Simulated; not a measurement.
# How long does r²SCAN take for Ge2SiH3Cl?

Ge2SiH3Cl has 7 atoms, and is taken here as neutral and with spin multiplicity 1. A run at the r²SCAN-D4/def2-SVP level (115 basis functions) finished in 1.7 s, on 2 threads of an Intel Xeon 6975P-C (Granite Rapids). Every run below took under ten seconds.

Neighbour distances include: Ge–Ge 2.55 Å, Ge–Cl 2.35 to 2.50 Å, Ge–Si 2.43 Å, Ge–H 1.64 to 1.66 Å. Single points, computed with an electronic-structure code. Each one ran with 2 threads of an Intel Xeon 6975P-C (Granite Rapids).

| Method | Basis | Energy (hartree) | HOMO–LUMO gap (eV) | Wall time | Notes |
| --- | --- | --- | --- | --- | --- |
| r²SCAN-D4 | def2-SVP (115 functions) | −4904.62978 | 1.80 | 1.7 s | no search from other starts |
| HF | STO-3G (57 functions) | −4845.35421 | – | 0.56 s |  |

No cost ratio is given, since the runs differ in settings.

The r²SCAN-D4/def2-SVP run was launched with `dft run input.yaml --threads 2 --pin off --max-ram 4350MiB --events-out events.jsonl --progress --plain --runs-dir runs`.

Times are wall-clock times, each measured once on a shared host, where other jobs can slow it. The program was a development build of December 2026, and later builds may differ in speed. Unless noted, its times include a search for a lower state from other starts. The results hold for the settings shown, and need not be converged.
